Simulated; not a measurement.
# CH4BrSi at 6 levels of theory: results, times and hardware

CH4BrSi has 7 atoms, and is taken here with a charge of +1 and with spin multiplicity 1. A run at the CCSD(T)/def2-TZVPP level (177 basis functions) finished in 38 s, on 2 threads of an Arm Neoverse V2. Every run below took under a minute.

Neighbour distances: Si–Br 2.14 Å, C–H 1.09 to 1.10 Å. No bond of normal length joins CH4 and SiBr, which come within 2.30 Å. Single points, computed with an electronic-structure code. Settings: def2-TZVPP (177 functions). Each run used 2 threads of an Arm Neoverse V2.

| Method | Energy (hartree) | Correlation energy (hartree) | HOMO–LUMO gap (eV) | Wall time | Notes |
| --- | --- | --- | --- | --- | --- |
| PBE-D4 | −2903.31088 | – | – | 1.6 s |  |
| r²SCAN-D4 | −2903.82572 | – | – | 3.1 s |  |
| B3LYP-D4 | −2903.95930 | – | – | 2.4 s |  |
| PBE0-D4 | −2903.42847 | – | 5.48 | 2.2 s |  |
| ωB97M-V | −2903.70919 | – | – | 7.5 s |  |
| CCSD(T) | −2901.90875 | −0.60859 | – | 38 s | 15 frozen orbitals |

At the same numerical settings on the same kind of machine, r²SCAN-D4 took about 1.9 times as long as PBE-D4, ωB97M-V about 4.6 times and CCSD(T) about 23 times.

The CCSD(T) run was launched with `dft run in.yaml --threads 2 --pin off --events-out ev --progress --plain --max-ram 4352MiB`.

Each time is the wall time of a single run on a shared host, where other jobs can slow it. The program was a development build of December 2026, and later builds may differ in speed. Unless noted, its times include a search for a lower state from other starts. Results belong to these settings; their convergence is not shown here.
